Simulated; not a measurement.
The cost of calculations on AlH3OF

AlH3OF has 6 atoms, and is taken here with a charge of +1 and with spin multiplicity 1. A run at the CCSD(T)/def2-TZVPP level (146 basis functions) needed 13 s, on 2 threads of an Arm Neoverse V1. Every run below took under a minute.

Neighbour distances: Al–O 2.05 Å, F–H 0.93 Å, O–H 0.97 Å. No bond of normal length joins AlH2O and HF, which come within 2.40 Å. Single points, run with an electronic-structure code. Settings: def2-TZVPP (146 functions). Each one ran with 2 threads of an Arm Neoverse V1.

Method     Energy (hartree)  Correlation energy (hartree)  HOMO–LUMO gap (eV)  Wall time  Notes
PBE-D4     −418.85293        –                             –                   1.1 s
r²SCAN-D4  −419.04804        –                             –                   2.3 s
B3LYP-D4   −419.19572        –                             –                   1.4 s
PBE0-D4    −418.87279        –                             6.12                1.4 s
ωB97M-V    −419.10265        –                             –                   4.8 s
CCSD(T)    −418.45427        −0.60234                      –                   13 s       7 frozen orbitals

At the same numerical settings on the same kind of machine, r²SCAN-D4 took about 2.1 times as long as PBE-D4, ωB97M-V about 4.4 times and CCSD(T) about 11 times.

The CCSD(T) run was launched with:
    dft run in.yaml --threads 2 --pin off --events-out ev --progress --plain --max-ram 4352MiB

Each time is the wall time of a single run on a host shared with other jobs, which makes it rough. The program was a development build of December 2026, and later builds may differ in speed. Unless noted, its times include a search for a lower state from other starts. Results belong to these settings; their convergence is not shown here.
